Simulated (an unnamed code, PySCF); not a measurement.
InBr2F: results and run times by method

InBr2F (SMILES [F][In]([Br])[Br]) has 4 atoms, and is taken here as neutral and with spin multiplicity 1. A run at the CCSD(T)/def2-TZVPP level (177 basis functions) needed 34 s in the unnamed code, on 4 threads of an Arm Neoverse V1.

Neighbour distances: In–Br 2.43 Å, In–F 1.93 Å. Single points, run with the unnamed code. Settings: core potential. Each run used 4 threads of an Arm Neoverse V1.

Method     Basis                       Energy (hartree)  Correlation energy (hartree)  HOMO–LUMO gap (eV)  Dipole (D)  Wall time  Notes
BLYP-D4    def2-TZVPP (177 functions)  −5438.48747       –                             3.66                –           1.7 s
revPBE-D4  def2-TZVPP (177 functions)  −5438.05625       –                             3.86                –           1.4 s
B97M-V     def2-TZVPP (177 functions)  −5437.51796       –                             4.38                –           7.0 s
r²SCAN-D4  def2-TZVPP (177 functions)  −5438.48203       –                             4.32                1.27        4.2 s      also forces
HSE06-D4   def2-TZVPP (177 functions)  −5437.79554       –                             5.18                –           3.2 s
PBE0-D4    def2-TZVPP (177 functions)  −5437.79161       –                             5.94                –           2.8 s
ωB97X-V    def2-TZVPP (177 functions)  −5437.95114       –                             10.34               –           6.5 s
B2PLYP     def2-TZVPP (177 functions)  −5437.44827       –                             –                   –           4.9 s      23 frozen orbitals
MP2        def2-QZVPP (317 functions)  −5435.70229       −1.91523                      –                   –           13 s       23 frozen orbitals
RPA@PBE    def2-TZVPP (177 functions)  −5435.15252       −1.54305                      –                   –           4.4 s      23 frozen orbitals
CCSD(T)    def2-TZVPP (177 functions)  −5434.78064       −1.09892                      –                   –           34 s       23 frozen orbitals

With matching settings and hardware, B2PLYP/def2-TZVPP took about 2.9 times as long as BLYP-D4/def2-TZVPP, RPA@PBE/def2-TZVPP about 2.6 times and CCSD(T)/def2-TZVPP about 20 times. No ratio to BLYP-D4/def2-TZVPP is drawn for r²SCAN-D4/def2-TZVPP or MP2/def2-QZVPP, since the runs differ in settings.

Neighbour distances: In–Br 2.43 Å, In–F 1.93 Å. Single points, run with PySCF 2.14.0. Each run used 1 thread of an Intel Xeon at 2.7 GHz.

Method  Basis                     Energy (hartree)  Correlation energy (hartree)  HOMO–LUMO gap (eV)  Dipole (D)  Notes
BLYP    3-21G (84 functions)      −10940.22420      –                             3.81                0.38        also forces
HF      3-21G (84 functions)      −10933.89177      –                             12.12               0.59        also forces
B3LYP   3-21G (84 functions)      −10940.26456      –                             5.47                0.47        also forces
CCSD    def2-SVP (104 functions)  −5433.63863       −0.72794                      –                   –           23 frozen orbitals; core potential

At the same numerical settings on the same kind of machine, B3LYP/3-21G took about as long as BLYP/3-21G. No ratio to BLYP/3-21G is drawn for CCSD/def2-SVP, since the runs differ in settings.

The CCSD(T)/def2-TZVPP run was launched with:
    dft run in.yaml --threads 4 --pin off --events-out ev --progress --plain --max-ram 10444MiB

Times are wall-clock times, each measured once on a shared host, where other jobs can slow it. The unnamed code was a development build of December 2026, and later builds may differ in speed. Unless noted, its times include a search for a lower state from other starts. Results belong to these settings; their convergence is not shown here.
